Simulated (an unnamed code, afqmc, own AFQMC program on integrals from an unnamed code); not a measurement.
# ZrS at 13 levels of theory: results, times and hardware

ZrS has 2 atoms, and is taken here as neutral and with spin multiplicity 1. A run at the AFQMC/HF/def2-TZVPP level (98 basis functions) finished in afqmc, on one NVIDIA H100 GPU and 2 threads of an AMD EPYC 7R13 (Zen 3), building on an earlier run.

Neighbour distances: Zr–S 2.14 Å. Single points, computed with the unnamed code. Settings: core potential.

| Method | Basis | Energy (hartree) | Correlation energy (hartree) | Wall time | Hardware | Notes |
| --- | --- | --- | --- | --- | --- | --- |
| PBE | def2-SVP (49 functions) | −444.92029 | – | 15 s | 1 thread, AMD EPYC 7R13 (Zen 3) | unrestricted |
| B97M-V | def2-SVP (49 functions) | −444.97658 | – | 62 s | 1 thread, AMD EPYC 7R13 (Zen 3) | unrestricted |
| r²SCAN | def2-SVP (49 functions) | −445.07101 | – | 31 s | 1 thread, Arm Neoverse V2 | unrestricted |
| HF | def2-SVP (49 functions) | −443.90309 | – | 2.8 s | 1 thread, AMD EPYC 7R13 (Zen 3) | unrestricted |
| B3LYP | def2-SVP (49 functions) | −445.10638 | – | 5.5 s | 1 thread, AMD EPYC 7R13 (Zen 3) | unrestricted |
| PBE0 | def2-SVP (49 functions) | −444.92125 | – | 5.5 s | 1 thread, Arm Neoverse V2 | unrestricted |
| ωB97M-V | def2-SVP (49 functions) | −444.96424 | – | 28 s | 1 thread, Arm Neoverse V2 | unrestricted |
| B2PLYP | def2-SVP (49 functions) | −444.77397 | – | 10 s | 1 thread, AMD EPYC 7R13 (Zen 3) | 9 frozen orbitals; unrestricted |
| RPA@PBE | def2-SVP (49 functions) | −444.23192 | −0.35462 | 15 s | 1 thread, AMD EPYC 7R13 (Zen 3) | 9 frozen orbitals; unrestricted |
| CCSD(T) | def2-SVP (49 functions) | −444.13506 | −0.24794 | 4.2 s | 1 thread, AMD EPYC 7R13 (Zen 3) | 9 frozen orbitals; also forces |
| CCSD(T) | def2-QZVPP (151 functions) | −444.37638 | −0.32796 | 8.5 s | 1 × NVIDIA H100 + 1 thread, AMD EPYC 7R13 (Zen 3) | 9 frozen orbitals |
| CCSDT(Q) | def2-SVP (49 functions) | −444.13564 | −0.23255 | 85 s | 1 thread, AMD EPYC 7R13 (Zen 3) | 9 frozen orbitals; unrestricted |
| CCSDTQ | def2-SVP (49 functions) | −444.13693 | −0.24981 | 19 s | 1 × NVIDIA H100 + 2 threads, AMD EPYC 7R13 (Zen 3) | 9 frozen orbitals |

No ratio to PBE/def2-SVP is drawn for the higher levels, because of different hardware or settings or searches for a lower state. ⟨S²⟩ of the unrestricted determinant reaches 0.89, against 0.00 for a pure spin state. CCSDTQ/def2-SVP lies 1.87 millihartree below CCSD(T)/def2-SVP. The T1 diagnostic reaches 0.083, so coupled cluster is less dependable here than usual. A busy host probably lengthened the run of CCSDTQ/def2-SVP.

The geometry is the same as above. Single point, run with afqmc (an in-house AFQMC program). Settings: def2-TZVPP (98 functions); 10 correlated electrons; integrals made beforehand; AFQMC/HF (phaseless, with the HF trial state; statistical error 0.92 millihartree) on one NVIDIA H100 GPU and 2 threads of an AMD EPYC 7R13 (Zen 3). Result: energy −444.34967 hartree.

The AFQMC/HF/def2-TZVPP run was launched with `afqmc ham --method phaseless --trial hf --walkers 1600 --populations 20 --least-time 40 --time-step 0.005 --steps-per-block 20 --equilibration-blocks 160 --max-blocks 4000 --target-error 0.0009500000000000001 --factor-cut 1e-05 --seed 9694 --taylor-order 6`.

Times are wall-clock times, each measured once on a host shared with other jobs, which makes it rough. Other jobs may have used the GPU too. The unnamed code was a development build of December 2026, and later builds may differ in speed. Unless noted, its times include a search for a lower state from other starts. The results hold for the settings shown, and need not be converged.
